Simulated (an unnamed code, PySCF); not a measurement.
# C4H5NO3 at 3 levels of theory: results, times and hardware

C4H5NO3 (SMILES O=CNC=COC=O) has 13 atoms, and is taken here as neutral and with spin multiplicity 1. An NMR calculation at the PBE0/6-311G** level (174 basis functions) took 31 s in PySCF, on 1 thread of an Arm Neoverse N1.

Neighbour distances include: C–O 1.20 to 1.38 Å, C–N 1.36 to 1.38 Å, C–C 1.33 Å, N–H 1.01 Å. NMR calculations, run with PySCF 2.14.0 (with in-house routines). Settings: density fitting. Each one ran with 1 thread of an Arm Neoverse N1.

| Method | Basis | Mean C shielding (ppm) | Mean H shielding (ppm) | HOMO–LUMO gap (eV) | Wall time |
| --- | --- | --- | --- | --- | --- |
| BP86 | pcSseg-1 (161 functions) | 43.6 | 24.12 | 3.85 | 39 s |
| PBE0 | 6-311G** (174 functions) | 50.6 | 24.51 | 5.95 | 31 s |

No ratio is drawn from the two times, since the runs differ in settings.

Another geometry was used too. Neighbour distances include: C–O 1.20 to 1.38 Å, C–N 1.36 to 1.39 Å, C–C 1.33 Å, N–H 1.01 Å. Single point, computed with the unnamed code. Settings: def2-SVP (137 functions); no search from other starts. r²SCAN-D4 result: energy −435.28747 hartree.

The r²SCAN-D4/def2-SVP run was launched with `dft run input.yaml --threads 4 --pin off --max-ram 7830MiB --events-out events.jsonl --progress --plain --runs-dir runs`.

Each time is the wall time of a single run on a host shared with other jobs, which makes it rough. Results belong to these settings; their convergence is not shown here.
